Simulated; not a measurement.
# CH4NSi at 6 levels of theory: results, times and hardware

CH4NSi has 7 atoms, and is taken here as neutral and with spin multiplicity 2. A run at the CCSD(T)/def2-TZVPP level (160 basis functions) finished in 92 s, on 2 threads of an Arm Neoverse V1. Every run below took under five minutes.

Neighbour distances include: Si–N 1.77 Å, C–N 1.34 Å, Si–H 1.53 Å, N–H 1.01 Å. Single points, run with an electronic-structure code. Settings: def2-TZVPP (160 functions); unrestricted. Each run used 2 threads of an Arm Neoverse V1.

| Method | Energy (hartree) | Correlation energy (hartree) | Wall time | Notes |
| --- | --- | --- | --- | --- |
| PBE-D4 | −384.46568 | – | 3.4 s |  |
| r²SCAN-D4 | −384.64736 | – | 8.0 s |  |
| B3LYP-D4 | −384.76325 | – | 3.5 s |  |
| PBE0-D4 | −384.49522 | – | 4.3 s |  |
| ωB97M-V | −384.66159 | – | 13 s |  |
| CCSD(T) | −384.08089 | −0.52347 | 92 s | 7 frozen orbitals |

No ratio to PBE-D4 is drawn for the higher levels, because of different settings or searches for a lower state.

The CCSD(T) run was launched with `dft run in.yaml --threads 2 --pin off --events-out ev --progress --plain --max-ram 4352MiB`.

Times are wall-clock times, each measured once on a shared host, where other jobs can slow it. The program was a development build of December 2026, and later builds may differ in speed. Unless noted, its times include a search for a lower state from other starts. Results belong to these settings; their convergence is not shown here.
